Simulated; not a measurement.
Timings for C7H7B: r²SCAN, CCSD(T) and more

C7H7B (SMILES BC(C)=CC#CC#C) has 15 atoms, and is taken here as neutral and with spin multiplicity 1. A run at the CCSD(T)/def2-SVP level (147 basis functions) finished in 22 s, on 4 threads of an Intel Xeon Platinum 8259CL (Cascade Lake). Every run below took under a minute.

Neighbour distances: C–C 1.22 to 1.51 Å, B–C 1.55 Å, C–H 1.07 to 1.10 Å, B–H 1.20 to 1.21 Å. Single points, computed with an electronic-structure code. Hardware for each run: 4 threads of an Intel Xeon Platinum 8259CL (Cascade Lake).

Method   Basis                       Energy (hartree)  Correlation energy (hartree)  Wall time  Notes
MP2      def2-TZVPP (346 functions)  −294.96768        −1.18821                      11 s       8 frozen orbitals
CCSD(T)  def2-SVP (147 functions)    −294.54384        −1.08659                      22 s       8 frozen orbitals

No cost ratio is given, since the runs differ in settings.

Another geometry was used too. Neighbour distances: C–C 1.21 to 1.50 Å, B–C 1.54 Å, C–H 1.05 to 1.09 Å, B–H 1.17 Å. Single point, run with an electronic-structure code. Settings: def2-SVP (147 functions); no search from other starts. r²SCAN-D4 took 1.6 s on 4 threads of an Intel Xeon Platinum 8259CL (Cascade Lake). Result: energy −295.23318 hartree.

The CCSD(T)/def2-SVP run was launched with:
    dft run input.yaml --threads 4 --pin off --max-ram 7830MiB --events-out events.jsonl --progress --plain --runs-dir runs

Times are wall-clock times, each measured once on a host shared with other jobs, which makes it rough. The program was a development build of December 2026, and later builds may differ in speed. Unless noted, its times include a search for a lower state from other starts. The results hold for the settings shown, and need not be converged.
